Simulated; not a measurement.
# What PBE and r²SCAN cost for Sn3Ge2Se5

The system is a crystal of composition Sn3Ge2Se5. A run at the r²SCAN level (10 atoms, 12×12×12 k mesh) needed 7.1 min, on 4 threads of an Arm Neoverse V2.

Cell: 10 atoms, space group R-3m, edges of 17.272 Å, angles of 13.9°, 25.72 Å³ per atom. Single points, run with an electronic-structure code. Settings: a 12×12×12 k mesh; no spin polarisation. Each run used 4 threads of an Arm Neoverse V2.

| Method | Basis | Gap (eV) | Pressure (GPa) | Largest force (eV/Å) | Wall time | Notes |
| --- | --- | --- | --- | --- | --- | --- |
| PBE | PAW, 420 eV | 0.12 | – | – | 59 s | started from an earlier run; also analysis of states |
| r²SCAN | PAW, 500 eV | 0.10 | −1.2 | 0.044 | 7.1 min | also forces, stress, bands on a path, DOS, Bader charges, populations and fields on a grid |

No cost ratio is given, since the runs differ in settings.

The r²SCAN run was launched with `dft run input.yaml --threads 4 --pin off --max-ram 8192MiB --backend cpu --events-out ev --progress --plain --runs-dir out`.

Each time is the wall time of a single run on a shared host, where other jobs can slow it. The program was a development build of December 2026, and later builds may differ in speed. Gaps are read on the k mesh, which can miss the band edges. Results belong to these settings; their convergence is not shown here.
